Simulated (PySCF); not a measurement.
# How long does PBE0 take for C4H7O?

C4H7O (SMILES C=C[CH+]OC) has 12 atoms, and is taken here with a charge of +1 and with spin multiplicity 1. An NMR calculation at the PBE0/pcSseg-1 level (120 basis functions) took 6.8 s in PySCF, on 1 thread of an Arm Neoverse V1.

Neighbour distances: C–O 1.27 to 1.46 Å, C–C 1.36 to 1.43 Å, C–H 1.09 to 1.10 Å. NMR calculation, computed with PySCF 2.14.0 (with in-house routines). Settings: pcSseg-1 (120 functions); density fitting. PBE0 took 6.8 s on 1 thread of an Arm Neoverse V1. Result: mean C shielding 32.2 ppm, mean H shielding 24.23 ppm, HOMO–LUMO gap 5.41 eV.

Another geometry was used too. Neighbour distances: C–O 1.28 to 1.46 Å, C–C 1.37 to 1.43 Å, C–H 1.10 to 1.11 Å. Single point, run with PySCF 2.14.0 (with in-house routines). Settings: def2-TZVP (197 functions); density fitting. M06-2X took 33 s on 1 thread of an Arm Neoverse N1. Result: energy −231.52059 hartree, HOMO–LUMO gap 7.68 eV.

Each time is the wall time of a single run on a host shared with other jobs, which makes it rough. Results belong to these settings; their convergence is not shown here.
